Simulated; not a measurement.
What r²SCAN and HSE06 cost for Zn31SbSe32

The system is a supercell of composition Zn31SbSe32 with a charge of +1 per cell. A run at the HSE06 level (64 atoms, 1×1×1 shifted k mesh) needed 42 s, on one NVIDIA GB200 GPU and 8 threads of an Arm Neoverse V2. Every run below took under a minute.

Cell: 64 atoms, edges of 11.267 Å, angles of 90°, 22.35 Å³ per atom. Single points with forces, populations and analysis of states, run with an electronic-structure code. Settings: a 1×1×1 shifted k mesh; no spin polarisation; symmetry off. Hardware for each run: one NVIDIA GB200 GPU and 8 threads of an Arm Neoverse V2.

Method  Basis        Gap (eV)  Largest force (eV/Å)  Wall time
r²SCAN  PAW, 500 eV  1.92      0.064                 5.1 s
HSE06   PAW, 420 eV  2.32      0.249                 42 s

No cost ratio is given, since the runs differ in settings.

The HSE06 run was launched with:
    dft run in.yaml --threads 8 --pin off --max-ram 118750MiB --runs-dir r --events-out ev --progress --plain --backend cuda --devices 0, --max-vram 170GiB

Times are wall-clock times, each measured once on a host shared with other jobs, which makes it rough. Other jobs may have used the GPU too. The program was a development build of December 2026, and later builds may differ in speed. Gaps lie between the cell's highest filled and lowest empty level on the k mesh. Results belong to these settings; their convergence is not shown here.
